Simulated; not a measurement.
# What PBE and CCSD(T) cost for C3H4FNO

C3H4FNO (SMILES N#CCOCF) has 10 atoms, and is taken here as neutral and with spin multiplicity 1. A run at the CCSD(T)/def2-TZVPP level (242 basis functions) took 2.5 min, on 4 threads of an Arm Neoverse V2. Every run below took under five minutes.

Neighbour distances include: C–F 1.38 Å, C–O 1.37 to 1.41 Å, C–N 1.15 Å, C–C 1.46 Å. Single points, computed with an electronic-structure code. Each one ran with 4 threads of an Arm Neoverse V2.

| Method | Basis | Energy (hartree) | Correlation energy (hartree) | HOMO–LUMO gap (eV) | Dipole (D) | Wall time | Notes |
| --- | --- | --- | --- | --- | --- | --- | --- |
| PBE-D4 | def2-TZVPP (242 functions) | −346.26754 | – | 6.37 | 3.56 | 1.9 s | also forces |
| r²SCAN-D4 | def2-TZVPP (242 functions) | −346.47015 | – | 7.00 | 3.68 | 3.5 s | also forces |
| B3LYP-D4 | def2-TZVPP (242 functions) | −346.66196 | – | 8.59 | 3.68 | 3.0 s | also forces |
| PBE0-D4 | def2-TZVPP (242 functions) | −346.27246 | – | 9.10 | – | 2.1 s |  |
| ωB97X-V | def2-TZVPP (242 functions) | −346.53867 | – | 13.87 | – | 5.5 s |  |
| B2PLYP | def2-TZVPP (242 functions) | −346.40816 | – | – | – | 4.1 s | 6 frozen orbitals |
| MP2 | def2-QZVPP (462 functions) | −346.04990 | −1.23703 | – | – | 17 s | 6 frozen orbitals |
| CCSD(T) | def2-TZVPP (242 functions) | −346.01642 | −1.21846 | – | – | 2.5 min | 6 frozen orbitals |

On like hardware and at like settings, r²SCAN-D4/def2-TZVPP took about 1.8 times as long as PBE-D4/def2-TZVPP, and B3LYP-D4/def2-TZVPP about 1.6 times. No ratio to PBE-D4/def2-TZVPP is drawn for the other higher levels, since the runs differ in settings.

The CCSD(T)/def2-TZVPP run was launched with `dft run in.yaml --threads 4 --pin off --events-out ev --progress --plain --max-ram 10444MiB`.

Each time is the wall time of a single run on a host shared with other jobs, which makes it rough. The program was a development build of December 2026, and later builds may differ in speed. Unless noted, its times include a search for a lower state from other starts. Results belong to these settings; their convergence is not shown here.
